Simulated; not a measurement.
# What LDA and CCSD(T) cost for C4H8B2

C4H8B2 has 14 atoms, and is taken here as neutral and with spin multiplicity 1. A run at the CCSD(T)/def2-TZVPP level (298 basis functions) finished in 15 min, on 4 threads of an Arm Neoverse V1.

Neighbour distances: C–C 1.24 to 1.42 Å, B–C 1.50 to 1.80 Å, C–H 1.07 to 1.09 Å, B–H 1.20 to 1.21 Å. Single points, computed with an electronic-structure code. Each run used 4 threads of an Arm Neoverse V1.

| Method | Basis | Energy (hartree) | Correlation energy (hartree) | HOMO–LUMO gap (eV) | Dipole (D) | Wall time | Notes |
| --- | --- | --- | --- | --- | --- | --- | --- |
| LDA | def2-TZVPP (298 functions) | −204.87234 | – | 4.11 | – | 1.6 s |  |
| BLYP-D4 | def2-TZVPP (298 functions) | −206.83172 | – | 4.27 | – | 2.9 s |  |
| B97M-V | def2-TZVPP (298 functions) | −206.94945 | – | 4.75 | – | 12 s |  |
| r²SCAN-D4 | def2-TZVPP (298 functions) | −206.78958 | – | 4.69 | 2.63 | 6.5 s | also forces |
| HSE06-D4 | def2-TZVPP (298 functions) | −206.64457 | – | 5.60 | – | 4.0 s |  |
| PBE0-D4 | def2-TZVPP (298 functions) | −206.65863 | – | 6.38 | – | 3.5 s |  |
| r²SCANh-D4 | def2-TZVPP (298 functions) | −206.78152 | – | 5.48 | – | 6.5 s |  |
| PBE-QIDH | def2-TZVPP (298 functions) | −206.61402 | – | – | – | 8.5 s | 6 frozen orbitals |
| MP2 | def2-QZVPP (582 functions) | −206.39688 | −0.92884 | – | – | 38 s | 6 frozen orbitals |
| RPA@PBE | def2-TZVPP (298 functions) | −206.87202 | −1.47184 | – | – | 7.5 s | 6 frozen orbitals |
| CCSD(T) | def2-TZVPP (298 functions) | −206.42422 | −0.96553 | – | – | 15 min | 6 frozen orbitals |

At the same numerical settings on the same kind of machine, PBE-QIDH/def2-TZVPP took about 5.2 times as long as LDA/def2-TZVPP, RPA@PBE/def2-TZVPP about 4.6 times and CCSD(T)/def2-TZVPP about 560 times. No ratio to LDA/def2-TZVPP is drawn for r²SCAN-D4/def2-TZVPP or MP2/def2-QZVPP, since the runs differ in settings.

Times are wall-clock times, each measured once on a shared host, where other jobs can slow it. The times of the program are those of a development build of December 2026. Unless noted, its times include a search for a lower state from other starts. Results belong to these settings; their convergence is not shown here.
